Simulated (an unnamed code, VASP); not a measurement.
# Cs3LiBr4: results and run times by method

The system is a crystal of composition Cs3LiBr4. A relaxation of cell and atoms at the r²SCAN+rVV10 level (8 atoms, 4×4×4 k mesh) needed 62 s in the unnamed code, on 4 threads of an Arm Neoverse V1.

Starting cell: 8 atoms, space group P-43m, edges of 8.470 Å, angles of 90°, 75.97 Å³ per atom. Relaxation of cell and atoms, computed with the unnamed code. Settings: plane waves to 500 eV with PAW; a 4×4×4 k mesh; no spin polarisation. r²SCAN+rVV10 took 62 s on 4 threads of an Arm Neoverse V1. Result: relaxed volume 78.53 Å³/atom, gap 4.74 eV.

The cell is the same as at the start above. Single point with forces and stress, computed with VASP 6.6.1. Settings: plane waves to 750 eV with PAW (Br, Cs_sv, Li_sv); a 4×4×4 k mesh; no spin polarisation. PBEsol result: gap 4.23 eV, pressure 0.0 GPa.

The r²SCAN+rVV10 run was launched with `dft run input.yaml --threads 4 --pin off --max-ram 4608MiB --backend cpu --events-out ev --progress --plain --runs-dir out`.

Each time is the wall time of a single run on a shared host, where other jobs can slow it. The times of the unnamed code are those of a development build of December 2026. Gaps are read on the k mesh, which can miss the band edges. Results belong to these settings; their convergence is not shown here.
